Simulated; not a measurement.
# The cost of calculations on Ti3AlN

The system is a crystal of composition Ti3AlN. A relaxation of cell and atoms at the r²SCAN level (5 atoms, 10×10×10 k mesh) needed 34 s, on 1 thread of an Intel Xeon Platinum 8488C (Sapphire Rapids). Every run below took under a minute.

Starting cell: 5 atoms, space group Pm-3m, edges of 4.117 Å, angles of 90°, 13.96 Å³ per atom. Relaxations of cell and atoms, run with an electronic-structure code. Settings: a 10×10×10 k mesh; no spin polarisation. Hardware for each run: 1 thread of an Intel Xeon Platinum 8488C (Sapphire Rapids).
- LDA (plane waves to 420 eV with PAW): 37 s; relaxed volume 13.29 Å³/atom, no gap
- PBE (plane waves to 420 eV with PAW): 22 s; relaxed volume 14.05 Å³/atom, no gap
- r²SCAN (plane waves to 500 eV with PAW): 34 s; relaxed volume 13.90 Å³/atom, no gap

No ratio to PBE is drawn for r²SCAN, since the runs differ in settings.

The r²SCAN run was launched with `dft run input.yaml --threads 1 --pin off --max-ram 2560MiB --backend cpu --events-out ev --progress --plain --runs-dir out`.

Each time is the wall time of a single run on a host shared with other jobs, which makes it rough. The times of the program are those of a development build of December 2026. The results hold for the settings shown, and need not be converged.
